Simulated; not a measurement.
# CuGa32As32: results and run times by method

The system is a supercell of composition CuGa32As32 with a charge of +1 per cell. A run at the HSE06 level (65 atoms, 1×1×1 shifted k mesh) took 43 s, on one NVIDIA GB200 GPU and 8 threads of an Arm Neoverse V2. Every run below took under a minute.

Cell: 65 atoms, edges of 11.320 Å, angles of 90°, 22.32 Å³ per atom. Single point with forces, populations and analysis of states, run with an electronic-structure code. Settings: plane waves to 420 eV with PAW; a 1×1×1 shifted k mesh; no spin polarisation; symmetry off. HSE06 took 43 s on one NVIDIA GB200 GPU and 8 threads of an Arm Neoverse V2. Result: largest force 0.111 eV/Å.

At one k point in this cell, the results of HSE06 may be off.

Starting cell: 65 atoms, edges of 11.320 Å, angles of 90°, 22.32 Å³ per atom. Its atoms' positions may differ from those above. Relaxation of the atoms, computed with an electronic-structure code. Further output: populations. Settings: plane waves to 420 eV with PAW; a 1×1×1 shifted k mesh; no spin polarisation; symmetry off. PBEsol took 5.2 s on one NVIDIA GB200 GPU and 8 threads of an Arm Neoverse V2. Result: gap 1.13 eV.

The HSE06 run was launched with `dft run in.yaml --threads 8 --pin off --max-ram 118750MiB --runs-dir r --events-out ev --progress --plain --backend cuda --devices 0, --max-vram 170GiB`.

Each time is the wall time of a single run on a shared host, where other jobs can slow it. Other jobs may have used the GPU too. The program was a development build of December 2026, and later builds may differ in speed. Gaps lie between the cell's highest filled and lowest empty level on the k mesh. The results hold for the settings shown, and need not be converged.
